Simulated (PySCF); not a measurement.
# C5H14Si3: results and run times by method

C5H14Si3 (SMILES C=C[Si]([SiH3])([SiH3])C1CC1) has 22 atoms, and is taken here as neutral and with spin multiplicity 1. An NMR calculation at the B3LYP/pcSseg-1 level (227 basis functions) took 85 s in PySCF, on 1 thread of an Arm Neoverse N1. Every run below took under five minutes.

Neighbour distances include: Si–Si 2.35 Å, Si–C 1.87 to 1.88 Å, C–C 1.34 to 1.51 Å, Si–H 1.50 Å. NMR calculations, computed with PySCF 2.14.0 (with in-house routines). Settings: pcSseg-1 (227 functions); density fitting. Each one ran with 1 thread of an Arm Neoverse N1.
- B3LYP: 85 s; mean C shielding 120.7 ppm, mean H shielding 28.47 ppm, HOMO–LUMO gap 6.33 eV
- PBE0 (continuum solvent, tetrahydrofuran): 86 s; mean C shielding 125.9 ppm, mean H shielding 28.24 ppm, HOMO–LUMO gap 6.71 eV

No cost ratio is given, since the runs differ in settings.

Times are wall-clock times, each measured once on a shared host, where other jobs can slow it. Results belong to these settings; their convergence is not shown here.
